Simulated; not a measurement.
Cl2F2 at 2 levels of theory: results, times and hardware

Cl2F2 has 4 atoms, and is taken here as neutral and with spin multiplicity 1. A geometry optimisation at the B3LYP-D4/def2-SVPD level (100 basis functions) finished in 27 s, on 1 thread of an Intel Xeon Platinum 8375C (Ice Lake).

Neighbour distances at the start: Cl–Cl 2.06 Å, F–F 1.42 Å. No bond of normal length joins F2 and Cl2, which come within 3.65 Å. Geometry optimisations, run with an electronic-structure code. Settings: def2-SVPD (100 functions).

Method    Energy (hartree)  Dipole (D)  Wall time  Hardware
LDA       −1115.20132       0.06        24 s       1 thread, Arm Neoverse N1
B3LYP-D4  −1119.47393       0.01        27 s       1 thread, Intel Xeon Platinum 8375C (Ice Lake)

No ratio is drawn from the two times, since the runs differ in hardware.

The B3LYP-D4 run was launched with:
    dft run input.yaml --threads 1 --pin off --max-ram 2560MiB --backend cpu --events-out ev --progress --plain --runs-dir out

Times are wall-clock times, each measured once on a host shared with other jobs, which makes it rough. The times of the program are those of a development build of December 2026. Unless noted, its times include a search for a lower state from other starts. Results belong to these settings; their convergence is not shown here.
